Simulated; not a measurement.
What PBE and HSE06 cost for InBiO3

The system is a crystal of composition InBiO3. A run at the HSE06 level (20 atoms, 4×4×2 k mesh) took 3.2 min, on one NVIDIA H100 GPU and 2 threads of an AMD EPYC 7R13 (Zen 3). Every run below took under five minutes.

Cell: 20 atoms, space group Pna2_1, edges of 5.965, 5.624 and 8.437 Å, angles of 90°, 14.15 Å³ per atom. Single points with forces, stress and bands on a path, computed with an electronic-structure code. Settings: no spin polarisation. Each run used one NVIDIA H100 GPU and 2 threads of an AMD EPYC 7R13 (Zen 3).

Method  Basis        k mesh  Gap (eV)  Pressure (GPa)  Largest force (eV/Å)  Wall time  Notes
PBE     PAW, 420 eV  4×4×4   3.02      5.2             0.338                 22 s       also fields on a grid
r²SCAN  PAW, 500 eV  4×4×4   3.50      0.0             0.005                 11 s
HSE06   PAW, 420 eV  4×4×2   4.22      −1.2            0.313                 3.2 min
PBE0    PAW, 420 eV  4×4×2   4.93      −1.3            0.305                 3.1 min    also fields on a grid

No ratio to PBE is drawn for r²SCAN, HSE06 or PBE0, since the runs differ in settings.

Starting cell: 20 atoms, space group Pna2_1, edges of 6.017, 5.715 and 8.536 Å, angles of 90°, 14.68 Å³ per atom. Relaxation of cell and atoms, computed with an electronic-structure code. Further output: fields on a grid. Settings: plane waves to 500 eV with PAW; a 4×4×4 k mesh; no spin polarisation. r²SCAN took 49 s on one NVIDIA H100 GPU and 2 threads of an AMD EPYC 7R13 (Zen 3). Result: relaxed volume 14.15 Å³/atom, gap 3.50 eV.

Each time is the wall time of a single run on a host shared with other jobs, which makes it rough. Other jobs may have used the GPU too. The times of the program are those of a development build of December 2026. Gaps are read on the k mesh, which can miss the band edges. Results belong to these settings; their convergence is not shown here.
